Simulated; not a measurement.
The cost of calculations on HfTeSe

The system is a crystal of composition HfTeSe. A run at the HSE06 level (3 atoms, 6×6×4 k mesh) needed 2.4 min, on one NVIDIA H100 GPU and 2 threads of an AMD EPYC 7R13 (Zen 3). Every run below took under five minutes.

Cell: 3 atoms, space group P3m1, edges of 3.884, 3.884 and 6.770 Å, angles of 90°, 90° and 120°, 29.48 Å³ per atom. Single points with forces and stress, run with an electronic-structure code. Settings: no spin polarisation.

Method  Basis        k mesh  Gap (eV)  Pressure (GPa)  Largest force (eV/Å)  Wall time  Hardware                                                 Notes
PBE     PAW, 420 eV  6×6×4   none      1.1             0.304                 13 s       1 thread, Intel Xeon Platinum 8259CL (Cascade Lake)
r²SCAN  PAW, 500 eV  8×8×4   0.16      0.4             0.065                 42 s       2 threads, Intel Xeon at 2.5 GHz (Skylake/Cascade Lake)  also bands on a path
HSE06   PAW, 420 eV  6×6×4   0.41      0.5             0.120                 2.4 min    1 × NVIDIA H100 + 2 threads, AMD EPYC 7R13 (Zen 3)       also bands on a path
PBE0    PAW, 420 eV  6×6×4   1.03      0.5             0.133                 43 s       1 × NVIDIA H100 + 2 threads, AMD EPYC 7R13 (Zen 3)

No ratio to PBE is drawn for r²SCAN, HSE06 or PBE0, since the runs differ in hardware and settings. HSE06 gives a gap of 0.41 eV where PBE gives none.

The starting cell is the same as above. Relaxations of cell and atoms, computed with an electronic-structure code. Further output: fields on a grid. Settings: an 8×8×4 k mesh; no spin polarisation. Each one ran with 2 threads of an Arm Neoverse V2.

Method  Basis        Relaxed volume (Å³/atom)  Gap (eV)  Wall time
PBE     PAW, 420 eV  31.05                     none      60 s
r²SCAN  PAW, 500 eV  29.59                     0.18      58 s

No ratio is drawn from the two times, since the runs differ in settings.

The r²SCAN (relaxation) run was launched with:
    dft run input.yaml --threads 2 --pin off --max-ram 5632MiB --backend cpu --events-out ev --progress --plain --runs-dir out

Each time is the wall time of a single run on a shared host, where other jobs can slow it. Other jobs may have used the GPU too. The times of the program are those of a development build of December 2026. Gaps are read on the k mesh, which can miss the band edges. Results belong to these settings; their convergence is not shown here.
